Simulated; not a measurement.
C3H10N2Si2 at 2 levels of theory: results, times and hardware

C3H10N2Si2 (SMILES N[SiH2]N([SiH3])C1C=C1) has 17 atoms, and is taken here as neutral and with spin multiplicity 1. A run at the r²SCAN-D4/def2-SVP level (156 basis functions) finished in 4.2 s, on 2 threads of an Intel Xeon at 2.7 GHz. Every run below took under ten seconds.

Neighbour distances include: Si–N 1.72 to 1.74 Å, C–N 1.44 Å, C–C 1.30 to 1.50 Å, Si–H 1.46 to 1.48 Å. Single points, computed with an electronic-structure code. Each one ran with 2 threads of an Intel Xeon at 2.7 GHz.

Method     Basis                     Energy (hartree)  Wall time  Notes
r²SCAN-D4  def2-SVP (156 functions)  −808.23954        4.2 s      no search from other starts
HF         STO-3G (53 functions)     −796.64446        0.53 s

No ratio is drawn from the two times, since the runs differ in settings.

The r²SCAN-D4/def2-SVP run was launched with:
    dft run input.yaml --threads 2 --pin off --max-ram 5220MiB --events-out events.jsonl --progress --plain --runs-dir runs

Times are wall-clock times, each measured once on a shared host, where other jobs can slow it. The program was a development build of December 2026, and later builds may differ in speed. Unless noted, its times include a search for a lower state from other starts. Results belong to these settings; their convergence is not shown here.
